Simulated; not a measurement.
# Timings for CH4LiNSi: PBE, CCSD(T) and more

CH4LiNSi has 8 atoms, and is taken here as neutral and with spin multiplicity 1. A run at the CCSD(T)/def2-TZVPP level (179 basis functions) took 30 s, on 2 threads of an Intel Xeon Platinum 8488C (Sapphire Rapids). Every run below took under a minute.

Neighbour distances include: Si–N 1.73 Å, Si–C 1.89 Å, Li–Si 2.52 Å, C–N 1.43 Å. No bond of normal length joins CH2LiNSi and H2, which come within 1.99 Å. Single points, run with an electronic-structure code. Settings: def2-TZVPP (179 functions). Each one ran with 2 threads of an Intel Xeon Platinum 8488C (Sapphire Rapids).
- PBE-D4: 1.4 s; energy −391.98341 hartree
- r²SCAN-D4: 2.4 s; energy −392.17885 hartree
- B3LYP-D4: 2.8 s; energy −392.30787 hartree
- PBE0-D4: 3.4 s; energy −392.01223 hartree, HOMO–LUMO gap 4.57 eV
- ωB97M-V: 7.0 s; energy −392.19452 hartree
- CCSD(T) (7 frozen orbitals): 30 s; energy −391.60862 hartree, correlation energy −0.61718 hartree

At the same numerical settings on the same kind of machine, r²SCAN-D4 took about 1.8 times as long as PBE-D4, ωB97M-V about 5.2 times and CCSD(T) about 22 times.

The CCSD(T) run was launched with `dft run in.yaml --threads 2 --pin off --events-out ev --progress --plain --max-ram 4352MiB`.

Times are wall-clock times, each measured once on a host shared with other jobs, which makes it rough. The times of the program are those of a development build of December 2026. Unless noted, its times include a search for a lower state from other starts. Results belong to these settings; their convergence is not shown here.
